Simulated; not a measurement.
# GeH4OF: results and run times by method

GeH4OF (SMILES [OH2+][GeH2][F]) has 7 atoms, and is taken here with a charge of +1 and with spin multiplicity 1. A run at the CCSD(T)/def2-TZVPP level (166 basis functions) needed 15 s, on 2 threads of an AMD EPYC 9B45 (Zen 5). Every run below took under a minute.

Neighbour distances: Ge–F 1.70 Å, Ge–O 1.96 Å, Ge–H 1.52 Å, O–H 0.97 Å. Single points, run with an electronic-structure code. Settings: def2-TZVPP (166 functions). Hardware for each run: 2 threads of an AMD EPYC 9B45 (Zen 5).

| Method | Energy (hartree) | Correlation energy (hartree) | HOMO–LUMO gap (eV) | Wall time | Notes |
| --- | --- | --- | --- | --- | --- |
| PBE-D4 | −2253.82213 | – | – | 0.65 s |  |
| r²SCAN-D4 | −2254.22814 | – | – | 1.1 s |  |
| B3LYP-D4 | −2254.36938 | – | – | 0.90 s |  |
| PBE0-D4 | −2253.87783 | – | 9.32 | 0.80 s |  |
| ωB97M-V | −2254.14417 | – | – | 2.4 s |  |
| CCSD(T) | −2252.64620 | −0.77888 | – | 15 s | 11 frozen orbitals |

At the same numerical settings on the same kind of machine, ωB97M-V took about 2.2 times as long as r²SCAN-D4, and CCSD(T) about 13 times. No ratio to r²SCAN-D4 is drawn for B3LYP-D4 or PBE0-D4, because of a very short run.

The CCSD(T) run was launched with `dft run in.yaml --threads 2 --pin off --events-out ev --progress --plain --max-ram 4352MiB`.

Each time is the wall time of a single run on a host shared with other jobs, which makes it rough. The program was a development build of December 2026, and later builds may differ in speed. Unless noted, its times include a search for a lower state from other starts. Results belong to these settings; their convergence is not shown here.
